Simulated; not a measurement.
# Hg2Te2 at 6 levels of theory: results, times and hardware

Hg2Te2 has 4 atoms, and is taken here as neutral and with spin multiplicity 1. A run at the CCSD(T)/def2-SVP level (116 basis functions) finished in 66 s, on 4 threads of an Arm Neoverse V1, building on an earlier run. Every run below took under five minutes.

Neighbour distances: Hg–Te 2.72 to 3.16 Å, Te–Te 3.07 Å. Single points, computed with an electronic-structure code. Settings: no search from other starts; core potential; started from an earlier run. Each run used 4 threads of an Arm Neoverse V1.

| Method | Basis | Energy (hartree) | Correlation energy (hartree) | HOMO–LUMO gap (eV) | Dipole (D) | Wall time | Notes |
| --- | --- | --- | --- | --- | --- | --- | --- |
| PBE-D4 | def2-TZVP (186 functions) | −843.15021 | – | – | 2.69 | 3.4 s | also forces |
| r²SCAN-D4 | def2-TZVP (186 functions) | −843.41696 | – | 0.01 | – | 5.5 s |  |
| BHLYP-D4 | def2-TZVP (186 functions) | −842.70244 | – | 2.77 | – | 6.5 s |  |
| PBE0-D4 | def2-TZVP (186 functions) | −843.09233 | – | 1.33 | – | 4.2 s |  |
| r²SCANh-D4 | def2-TZVP (186 functions) | −843.34479 | – | 0.58 | – | 7.0 s |  |
| CCSD(T) | def2-SVP (116 functions) | −840.00976 | −0.97655 | – | – | 66 s | 8 frozen orbitals |

No ratio to PBE-D4/def2-TZVP is drawn for the higher levels, since the runs differ in settings.

The CCSD(T)/def2-SVP run was launched with `dft run in.yaml --threads 4 --pin off --events-out ev --progress --plain --max-ram 4787MiB`.

Times are wall-clock times, each measured once on a shared host, where other jobs can slow it. The times of the program are those of a development build of December 2026. The results hold for the settings shown, and need not be converged.
